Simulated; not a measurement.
C5H7AlO: results and run times by method

C5H7AlO (SMILES C#CC=C(C)[O][AlH2]) has 14 atoms, and is taken here as neutral and with spin multiplicity 1. A run at the r²SCAN-D4/def2-SVP level (137 basis functions) needed 1.8 s, on 4 threads of an Arm Neoverse V1.

Neighbour distances include: Al–O 1.65 Å, C–O 1.35 Å, C–C 1.20 to 1.50 Å, Al–H 1.53 Å. Single points, computed with an electronic-structure code. Hardware for each run: 4 threads of an Arm Neoverse V1.

Method     Basis                     Energy (hartree)  Wall time  Notes
r²SCAN-D4  def2-SVP (137 functions)  −511.88140        1.8 s      no search from other starts
HF         STO-3G (46 functions)     −503.86808        0.18 s

No cost ratio is given, since the runs differ in settings.

The r²SCAN-D4/def2-SVP run was launched with:
    dft run input.yaml --threads 4 --pin off --max-ram 7830MiB --events-out events.jsonl --progress --plain --runs-dir runs

Times are wall-clock times, each measured once on a shared host, where other jobs can slow it. The times of the program are those of a development build of December 2026. Unless noted, its times include a search for a lower state from other starts. The results hold for the settings shown, and need not be converged.
